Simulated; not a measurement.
C15H12: results and run times by method

C15H12 has 27 atoms, and is taken here with a charge of +1 and with spin multiplicity 2. A run at the PBE0-D4/def2-TZVP level (537 basis functions) took 5.5 min, on 4 threads of an Intel Xeon. Every run below took under ten minutes.

Neighbour distances: C–C 1.28 to 1.50 Å, C–H 1.10 Å. Single points, computed with an electronic-structure code. Settings: def2-TZVP (537 functions); unrestricted; no search from other starts. Each run used 4 threads of an Intel Xeon.

Method   Energy (hartree)  Wall time  Notes
PBE-D4   −577.79083        48 s       started from an earlier run
HF       −574.71280        3.4 min    started from an earlier run
PBE0-D4  −577.79815        5.5 min

No ratio to PBE-D4 is drawn for PBE0-D4, since the runs differ in settings. ⟨S²⟩ of the unrestricted determinant reaches 3.03, against 0.75 for a pure spin state.

The PBE0-D4 run was launched with:
    dft run in.yaml --threads 4 --pin off --events-out ev --progress --plain --max-ram 9574MiB

Times are wall-clock times, each measured once on a shared host, where other jobs can slow it. The times of the program are those of a development build of December 2026. The results hold for the settings shown, and need not be converged.
